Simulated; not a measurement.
# Timings for Nb3O5: PBE, PBE0 and more

Nb3O5 has 8 atoms, and is taken here with a charge of +1 and with spin multiplicity 1. A run at the PBE0-D4/def2-TZVP level (275 basis functions) took 17 s, on one NVIDIA H100 GPU and 2 threads of an AMD EPYC 7R13 (Zen 3). Every run below took under a minute.

Neighbour distances: Nb–Nb 2.75 to 3.05 Å, Nb–O 1.68 to 1.96 Å. Single points, computed with an electronic-structure code. Settings: def2-TZVP (275 functions); no search from other starts; core potential. Hardware for each run: one NVIDIA H100 GPU and 2 threads of an AMD EPYC 7R13 (Zen 3).

| Method | Energy (hartree) | HOMO–LUMO gap (eV) | Wall time | Notes |
| --- | --- | --- | --- | --- |
| PBE-D4 | −547.03686 | 1.11 | 15 s | started from an earlier run |
| r²SCAN-D4 | −547.22597 | 1.39 | 19 s | started from an earlier run |
| PBE0-D4 | −546.84479 | 2.84 | 17 s |  |

No ratio to PBE-D4 is drawn for r²SCAN-D4 or PBE0-D4, because of different settings or a start from an earlier run.

The PBE0-D4 run was launched with `dft run in.yaml --threads 2 --pin off --events-out ev --progress --plain --max-ram 32768MiB --backend cuda --devices 0, --max-vram 18GiB`.

Each time is the wall time of a single run on a host shared with other jobs, which makes it rough. Other jobs may have used the GPU too. The times of the program are those of a development build of December 2026. The results hold for the settings shown, and need not be converged.
